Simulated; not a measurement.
Timings for YB2: PBE, r²SCANh and more

The system is a crystal of composition YB2. A run at the r²SCANh level (3 atoms, 6×6×6 k mesh) finished in 15 s, on 4 threads of an Arm Neoverse V2. Every run below took under a minute.

Cell: 3 atoms, space group P6/mmm, edges of 3.295, 3.295 and 3.869 Å, angles of 90°, 90° and 120°, 12.12 Å³ per atom. Single points with forces, stress and populations, run with an electronic-structure code. Settings: a 6×6×6 k mesh; no spin polarisation. Each one ran with 4 threads of an Arm Neoverse V2.

Method   Basis        Gap (eV)  Pressure (GPa)  Wall time  Notes
PBE      PAW, 420 eV  none      −0.6            0.43 s     also fields on a grid
r²SCANh  PAW, 500 eV  none      −0.2            15 s       also DOS

No cost ratio is given, since the runs differ in settings.

Starting cell: 3 atoms, space group P6/mmm, edges of 3.293, 3.293 and 3.875 Å, angles of 90°, 90° and 120°, 12.12 Å³ per atom. Relaxation of cell and atoms, computed with an electronic-structure code. Settings: plane waves to 500 eV with PAW; a 12×12×12 k mesh; no spin polarisation. r²SCAN took 37 s on 1 thread of an Intel Xeon Platinum 8259CL (Cascade Lake). Result: relaxed volume 12.14 Å³/atom, no gap.

The r²SCANh run was launched with:
    dft run input.yaml --threads 4 --pin off --max-ram 8192MiB --backend cpu --events-out ev --progress --plain --runs-dir out

Times are wall-clock times, each measured once on a host shared with other jobs, which makes it rough. The program was a development build of December 2026, and later builds may differ in speed. The results hold for the settings shown, and need not be converged.
